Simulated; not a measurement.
# Ti3Mo2Te3: results and run times by method

The system is a crystal of composition Ti3Mo2Te3. A run at the r²SCAN level (8 atoms, 6×6×6 k mesh) needed 61 s, on 1 thread of an Intel Xeon Platinum 8259CL (Cascade Lake). Every run below took under five minutes.

Cell: 8 atoms, space group R32, edges of 5.344 Å, angles of 85.5°, 18.91 Å³ per atom. Single points with forces and stress, computed with an electronic-structure code. Settings: a 6×6×6 k mesh; no spin polarisation. Hardware for each run: 1 thread of an Intel Xeon Platinum 8259CL (Cascade Lake).

| Method | Basis | Gap (eV) | Pressure (GPa) | Largest force (eV/Å) | Wall time |
| --- | --- | --- | --- | --- | --- |
| PBE | PAW, 420 eV | none | 0.0 | 0.026 | 27 s |
| r²SCAN | PAW, 500 eV | none | −1.4 | 0.089 | 61 s |

No ratio is drawn from the two times, since the runs differ in settings.

The r²SCAN run was launched with `dft run input.yaml --threads 1 --pin off --max-ram 2560MiB --backend cpu --events-out ev --progress --plain --runs-dir out`.

Times are wall-clock times, each measured once on a shared host, where other jobs can slow it. The times of the program are those of a development build of December 2026. The results hold for the settings shown, and need not be converged.
